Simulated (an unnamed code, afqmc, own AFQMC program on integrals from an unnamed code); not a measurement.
BNH3 at 14 levels of theory: results, times and hardware

BNH3 has 5 atoms, and is taken here as neutral and with spin multiplicity 4, which need not be its ground state. A run at the CCSDT(Q)/cc-pVTZ level (102 basis functions) finished in 25 s in the unnamed code, on one NVIDIA H100 GPU and 2 threads of an AMD EPYC 7R13 (Zen 3).

Neighbour distances: B–H 1.19 Å. No bond of normal length joins BH3 and N, which come within 1.36 Å. The geometry need not be a minimum. Single points, run with the unnamed code.

Method          Basis                       Energy (hartree)  Correlation energy (hartree)  Wall time  Hardware                                            Notes
PBE             cc-pVTZ (102 functions)     −81.05792         –                             4.0 s      1 × NVIDIA H100 + 2 threads, AMD EPYC 7R13 (Zen 3)  unrestricted
B97M-V          cc-pVTZ (102 functions)     −81.18173         –                             3.3 s      1 × NVIDIA H100 + 2 threads, AMD EPYC 7R13 (Zen 3)  unrestricted
r²SCAN          cc-pVTZ (102 functions)     −81.13497         –                             2.6 s      1 × NVIDIA H100 + 2 threads, AMD EPYC 7R13 (Zen 3)  unrestricted
HF              cc-pVTZ (102 functions)     −80.73929         –                             0.49 s     1 thread, AMD EPYC 7R13 (Zen 3)                     unrestricted
B3LYP           cc-pVTZ (102 functions)     −81.19339         –                             2.9 s      1 × NVIDIA H100 + 2 threads, AMD EPYC 7R13 (Zen 3)  unrestricted
PBE0            cc-pVTZ (102 functions)     −81.07585         –                             2.8 s      1 × NVIDIA H100 + 2 threads, AMD EPYC 7R13 (Zen 3)  unrestricted
ωB97M-V         cc-pVTZ (102 functions)     −81.13599         –                             4.0 s      1 × NVIDIA H100 + 2 threads, AMD EPYC 7R13 (Zen 3)  unrestricted
B2PLYP          cc-pVTZ (102 functions)     −81.11008         –                             3.0 s      1 × NVIDIA H100 + 2 threads, AMD EPYC 7R13 (Zen 3)  2 frozen orbitals; unrestricted
MP2             cc-pVDZ (43 functions)      −80.92930         −0.17552                      0.15 s     1 thread, Arm Neoverse V2                           2 frozen orbitals; unrestricted; scalar-relativistic
RPA@PBE         cc-pVTZ (102 functions)     −81.18160         −0.46733                      6.5 s      1 × NVIDIA H100 + 2 threads, AMD EPYC 7R13 (Zen 3)  2 frozen orbitals; unrestricted
SC-NEVPT2(5,5)  cc-pVTZ (102 functions)     −80.96266         –                             2.1 s      1 × NVIDIA H100 + 2 threads, AMD EPYC 7R13 (Zen 3)  frozen core; restricted open-shell
CCSD(T)         cc-pVTZ (102 functions)     −81.00916         −0.26987                      2.2 s      1 × NVIDIA H100 + 2 threads, AMD EPYC 7R13 (Zen 3)  2 frozen orbitals; unrestricted
CCSD(T)         def2-QZVPP (204 functions)  −81.02839         −0.28299                      3.5 s      1 × NVIDIA H100 + 1 thread, AMD EPYC 7R13 (Zen 3)   2 frozen orbitals; unrestricted
CCSDT(Q)        cc-pVTZ (102 functions)     −81.01036         −0.27107                      25 s       1 × NVIDIA H100 + 2 threads, AMD EPYC 7R13 (Zen 3)  2 frozen orbitals; unrestricted

No ratio to PBE/cc-pVTZ is drawn for the higher levels, because of different hardware or settings or searches for a lower state. CCSDT(Q)/cc-pVTZ lies 1.20 millihartree below CCSD(T)/cc-pVTZ.

The geometry is the same as above. Single point, run with afqmc (an in-house AFQMC program). Settings: cc-pVTZ (102 functions); unrestricted; 11 correlated electrons; integrals made beforehand. AFQMC/HF (phaseless, with the HF trial state; statistical error 0.98 millihartree) on one NVIDIA H100 GPU and 2 threads of an AMD EPYC 7R13 (Zen 3). Result: energy −81.00944 hartree.

The CCSDT(Q)/cc-pVTZ run was launched with:
    dft run in.yaml --threads 2 --pin off --events-out ev --progress --plain --max-ram 16896MiB --backend cuda --devices 0, --max-vram 18GiB

Each time is the wall time of a single run on a host shared with other jobs, which makes it rough. Other jobs may have used the GPU too. The unnamed code was a development build of December 2026, and later builds may differ in speed. Unless noted, its times include a search for a lower state from other starts. Results belong to these settings; their convergence is not shown here.
